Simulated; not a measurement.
# How long does B2GP-PLYP take for C10H10Cl2Zr?

C10H10Cl2Zr has 23 atoms, and is taken here with a charge of −1 and with spin multiplicity 2. A run at the B2GP-PLYP/def2-mTZVPP level (327 basis functions) took 8.0 s, on one NVIDIA H100 GPU and 11 threads of an AMD EPYC 7R13 (Zen 3). Every run below took under a minute.

Neighbour distances: Zr–Cl 2.42 to 2.43 Å, Zr–C 2.51 to 2.56 Å, C–C 1.42 to 1.43 Å, C–H 1.10 Å. Single points, run with an electronic-structure code. Settings: def2-SVP (257 functions); unrestricted; no search from other starts; core potential. Each run used 4 threads of an Arm Neoverse V2.

| Method | Energy (hartree) | Wall time | Notes |
| --- | --- | --- | --- |
| PBE-D4 | −1353.36879 | 12 s | started from an earlier run |
| B3LYP-D4 | −1354.28624 | 19 s | started from an earlier run |
| PBE0-D4 | −1353.47078 | 23 s |  |

No ratio to PBE-D4 is drawn for B3LYP-D4 or PBE0-D4, because of different settings or a start from an earlier run. The highest filled level lies above zero in at least one run, where the extra charge is then held only by the finite basis.

Another geometry was used too. Neighbour distances: Zr–Cl 2.42 Å, Zr–C 2.50 to 2.54 Å, C–C 1.40 to 1.42 Å, C–H 1.08 Å. Single point with forces, run with an electronic-structure code. Settings: def2-mTZVPP (327 functions); unrestricted; core potential. B2GP-PLYP (20 frozen orbitals) took 8.0 s on one NVIDIA H100 GPU and 11 threads of an AMD EPYC 7R13 (Zen 3). Result: energy −1353.87836 hartree.

Another geometry was used too. Neighbour distances: Zr–Cl 2.54 Å, Zr–C 2.62 to 2.66 Å, C–C 1.47 to 1.49 Å, C–H 1.13 Å. The geometry need not be a minimum. Single point with forces, computed with an electronic-structure code. Settings: def2-TZVPP (590 functions); unrestricted; core potential. r²SCAN took 18 s on one NVIDIA H100 GPU and 11 threads of an AMD EPYC 7R13 (Zen 3). Result: energy −1354.65372 hartree.

The B2GP-PLYP/def2-mTZVPP run was launched with `dft run in.yaml --threads 11 --pin off --events-out ev --progress --plain --max-ram 110592MiB --backend cuda --devices 0, --max-vram 75GiB`.

Times are wall-clock times, each measured once on a shared host, where other jobs can slow it. The program was a development build of December 2026, and later builds may differ in speed. Unless noted, its times include a search for a lower state from other starts. The results hold for the settings shown, and need not be converged.
